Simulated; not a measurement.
# AlGe24PH30: results and run times by method

AlGe24PH30 has 56 atoms, and is taken here as neutral and with spin multiplicity 1. A run at the PBE0-D4/def2-TZVP level (1406 basis functions) needed 22 s, on one NVIDIA H100 GPU and 11 threads of an AMD EPYC 7R13 (Zen 3), building on an earlier run.

Neighbour distances include: Ge–Ge 2.45 to 2.46 Å, Ge–P 2.36 to 2.39 Å, Al–Ge 2.48 to 2.50 Å, Ge–H 1.56 to 1.57 Å. Single points, run with an electronic-structure code. Settings: no search from other starts; density fitting. Each one ran with one NVIDIA H100 GPU and 11 threads of an AMD EPYC 7R13 (Zen 3).
- PBE-D4 (def2-TZVP, 1406 functions; started from an earlier run): 8.5 s; energy −50442.90886 hartree, HOMO–LUMO gap 3.18 eV
- r²SCAN-D4 (def2-SVP, 954 functions; started from an earlier run; also forces): 7.5 s; energy −50444.09400 hartree, HOMO–LUMO gap 3.54 eV, dipole 5.71 D
- HF (6-31G, 734 functions): 8.0 s; energy −50401.11556 hartree, HOMO–LUMO gap 9.39 eV
- B3LYP-D4 (6-31G, 734 functions): 8.5 s; energy −50443.36663 hartree, HOMO–LUMO gap 4.39 eV
- PBE0-D4 (def2-TZVP, 1406 functions; started from an earlier run): 22 s; energy −50444.28253 hartree, HOMO–LUMO gap 4.71 eV

No ratio to PBE-D4/def2-TZVP is drawn for r²SCAN-D4/def2-SVP, B3LYP-D4/6-31G or PBE0-D4/def2-TZVP, because of different settings or a start from an earlier run.

The PBE0-D4/def2-TZVP run was launched with `dft run in.yaml --threads 11 --pin off --events-out ev --progress --plain --max-ram 110592MiB --backend cuda --devices 0, --max-vram 75GiB`.

Each time is the wall time of a single run on a shared host, where other jobs can slow it. The times of the program are those of a development build of December 2026. The results hold for the settings shown, and need not be converged.
